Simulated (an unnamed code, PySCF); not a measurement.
# What r²SCAN and CCSD(T) cost for C5H6BFO2

C5H6BFO2 (SMILES COc1ccoc1BF) has 15 atoms, and is taken here as neutral and with spin multiplicity 1. A run at the CCSD(T)/def2-SVP level (156 basis functions) took 70 s in the unnamed code, on 4 threads of an Arm Neoverse V1.

Neighbour distances include: C–O 1.33 to 1.41 Å, B–F 1.33 Å, C–C 1.38 to 1.43 Å, B–C 1.52 Å. Single points, run with the unnamed code. Each one ran with 4 threads of an Arm Neoverse V1.

| Method | Basis | Energy (hartree) | Correlation energy (hartree) | Wall time | Notes |
| --- | --- | --- | --- | --- | --- |
| MP2 | def2-TZVPP (363 functions) | −468.48979 | −1.60373 | 14 s | 9 frozen orbitals |
| CCSD(T) | def2-SVP (156 functions) | −467.71605 | −1.37593 | 70 s | 9 frozen orbitals |

No ratio is drawn from the two times, since the runs differ in settings.

Another geometry was used too. Neighbour distances include: C–O 1.32 to 1.41 Å, B–F 1.32 Å, C–C 1.37 to 1.41 Å, B–C 1.52 Å. NMR calculation with field gradients and fields on a grid, computed with PySCF 2.14.0 (with in-house routines). Settings: pcSseg-1 (183 functions); density fitting; PBE0 on 1 thread of an Arm Neoverse V1. Result: mean C shielding 58.1 ppm, mean H shielding 26.51 ppm, HOMO–LUMO gap 5.45 eV.

Neighbour distances include: C–O 1.32 to 1.41 Å, B–F 1.32 Å, C–C 1.37 to 1.41 Å, B–C 1.52 Å. Single point, computed with the unnamed code. Settings: def2-SVP (156 functions); no search from other starts. r²SCAN-D4 took 2.2 s on 4 threads of an Arm Neoverse V1. Result: energy −468.70837 hartree.

The CCSD(T)/def2-SVP run was launched with `dft run input.yaml --threads 4 --pin off --max-ram 7830MiB --events-out events.jsonl --progress --plain --runs-dir runs`.

Times are wall-clock times, each measured once on a host shared with other jobs, which makes it rough. The unnamed code was a development build of December 2026, and later builds may differ in speed. Unless noted, its times include a search for a lower state from other starts. Results belong to these settings; their convergence is not shown here.
